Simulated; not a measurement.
# CsFeI4 at 2 levels of theory: results, times and hardware

The system is a periodic cell of composition CsFeI4. A run at the r²SCAN level (24 atoms, 3×2×3 k mesh) took 1.7 min, on 6 threads of an Intel Xeon Platinum 8488C (Sapphire Rapids).

Cell: 24 atoms, space group P2_1/c, edges of 7.378, 18.610 and 8.463 Å, angles of 90°, 107.7° and 90°, 46.12 Å³ per atom. Single point with forces, stress and populations, computed with an electronic-structure code. Settings: plane waves to 420 eV with PAW; a 4×1×2 k mesh; spin-polarised. PBE took 3.6 min on 4 threads of an Intel Xeon Platinum 8259CL (Cascade Lake). Result: gap 0.88 eV, pressure 0.3 GPa, largest force 0.042 eV/Å.

Another cell: 24 atoms, space group P2_1/c, edges of 7.237, 18.269 and 8.266 Å, angles of 90°, 107° and 90°, 43.56 Å³ per atom. Single point with forces and stress, computed with an electronic-structure code. Settings: plane waves to 500 eV with PAW (an earlier set); a 3×2×3 k mesh; no spin polarisation. r²SCAN took 1.7 min on 6 threads of an Intel Xeon Platinum 8488C (Sapphire Rapids). Result: no gap, pressure −1.3 GPa, largest force 0.824 eV/Å.

The forces show that the atoms are well away from equilibrium.

The r²SCAN run was launched with `dft run input.yaml --threads 6 --pin off --max-ram 14336MiB --backend cpu --events-out ev --progress --plain --runs-dir out`.

Times are wall-clock times, each measured once on a host shared with other jobs, which makes it rough. The program was a development build of December 2026, and later builds may differ in speed. With spin, its times can include a search for a lower state. Gaps are read on the k mesh, which can miss the band edges. Results belong to these settings; their convergence is not shown here.
